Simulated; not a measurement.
# Timings for P3S: PBE, CCSD(T) and more

P3S has 4 atoms, and is taken here as neutral and with spin multiplicity 4, which need not be its ground state. A run at the CCSD(T)/def2-TZVPP level (168 basis functions) needed 13 s, on 4 threads of an Intel Xeon 6975P-C (Granite Rapids), building on an earlier run. Every run below took under a minute.

Neighbour distances: P–S 2.12 Å, P–P 2.20 Å. Single points, computed with an electronic-structure code. Settings: unrestricted; no search from other starts. Hardware for each run: 4 threads of an Intel Xeon 6975P-C (Granite Rapids).

| Method | Basis | Energy (hartree) | Correlation energy (hartree) | Wall time | Notes |
| --- | --- | --- | --- | --- | --- |
| PBE-D4 | def2-TZVP (148 functions) | −1421.63481 | – | 1.1 s | started from an earlier run |
| revPBE-D4 | def2-TZVP (148 functions) | −1422.01881 | – | 1.2 s | started from an earlier run |
| r²SCAN-D4 | def2-TZVP (148 functions) | −1422.15595 | – | 2.1 s | started from an earlier run |
| HF | STO-3G (36 functions) | −1403.87908 | – | 0.10 s |  |
| HSE06-D4 | def2-TZVP (148 functions) | −1421.71341 | – | 1.9 s | started from an earlier run |
| PBE0-D4 | def2-TZVP (148 functions) | −1421.74071 | – | 1.6 s | started from an earlier run |
| ωB97X-V | def2-TZVP (148 functions) | −1422.01192 | – | 3.4 s | started from an earlier run |
| MP2 | def2-TZVP (148 functions) | −1420.29723 | −0.53461 | 1.4 s | 20 frozen orbitals; started from an earlier run |
| RPA@PBE | def2-TZVP (148 functions) | −1420.63893 | −0.94049 | 1.9 s | 20 frozen orbitals; started from an earlier run |
| CCSD(T) | def2-TZVPP (168 functions) | −1420.39282 | −0.62984 | 13 s | 20 frozen orbitals; started from an earlier run |

No ratio to PBE-D4/def2-TZVP is drawn for the higher levels, because of different settings or a start from an earlier run.

The CCSD(T)/def2-TZVPP run was launched with `dft run in.yaml --threads 4 --pin off --events-out ev --progress --plain --max-ram 3916MiB`.

Times are wall-clock times, each measured once on a shared host, where other jobs can slow it. The times of the program are those of a development build of December 2026. The results hold for the settings shown, and need not be converged.
